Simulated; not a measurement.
CH6FInSn at 2 levels of theory: results, times and hardware

CH6FInSn (SMILES [CH3][SnH+][InH2-][F]) has 10 atoms, and is taken here as neutral and with spin multiplicity 1. A run at the r²SCAN-D4/def2-SVP level (110 basis functions) took 1.8 s, on 2 threads of an Intel Xeon 6975P-C (Granite Rapids).

Neighbour distances include: In–Sn 3.08 Å, In–F 1.98 Å, Sn–C 2.22 Å, Sn–H 1.79 Å. Single points, run with an electronic-structure code. Each one ran with 2 threads of an Intel Xeon 6975P-C (Granite Rapids).

Method     Basis                     Energy (hartree)  HOMO–LUMO gap (eV)  Wall time  Notes
r²SCAN-D4  def2-SVP (110 functions)  −545.93842        2.65                1.8 s      no search from other starts; core potential
HF         STO-3G (70 functions)     −11785.07789      –                   0.83 s

No cost ratio is given, since the runs differ in settings.

The r²SCAN-D4/def2-SVP run was launched with:
    dft run input.yaml --threads 2 --pin off --max-ram 4350MiB --events-out events.jsonl --progress --plain --runs-dir runs

Each time is the wall time of a single run on a host shared with other jobs, which makes it rough. The program was a development build of December 2026, and later builds may differ in speed. Unless noted, its times include a search for a lower state from other starts. Results belong to these settings; their convergence is not shown here.
